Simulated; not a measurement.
# C2H8ClGaS: results and run times by method

C2H8ClGaS has 13 atoms, and is taken here as neutral and with spin multiplicity 3, which need not be its ground state. A run at the B2GP-PLYP/STO-3G level (54 basis functions) needed 15 s, on 4 threads of an Arm Neoverse V2. Every run below took under a minute.

Neighbour distances include: Ga–Cl 2.32 Å, Ga–S 2.74 Å, Ga–C 1.89 to 2.03 Å, S–H 1.26 to 1.52 Å. No bond of normal length joins C2H5ClGaS, H, H and H, which come within 1.40 Å. The geometry need not be a minimum. Single point, run with an electronic-structure code. Settings: STO-3G (54 functions); unrestricted. B2GP-PLYP (21 frozen orbitals) took 15 s on 4 threads of an Arm Neoverse V2. Result: energy −2830.01460 hartree.

Another geometry was used too. Neighbour distances include: Ga–Cl 2.21 Å, Ga–S 2.73 Å, Ga–C 1.89 to 1.98 Å, S–H 1.39 to 1.46 Å. The geometry need not be a minimum. Single point, computed with an electronic-structure code. Settings: pcseg-2 (283 functions); unrestricted. BLYP-D4 took 23 s on 4 threads of an Arm Neoverse V2. Result: energy −2864.31664 hartree.

The B2GP-PLYP/STO-3G run was launched with `dft run in.yaml --threads 4 --pin off --events-out ev --progress --plain --max-ram 11315MiB`.

Times are wall-clock times, each measured once on a host shared with other jobs, which makes it rough. The times of the program are those of a development build of December 2026. Unless noted, its times include a search for a lower state from other starts. Results belong to these settings; their convergence is not shown here.
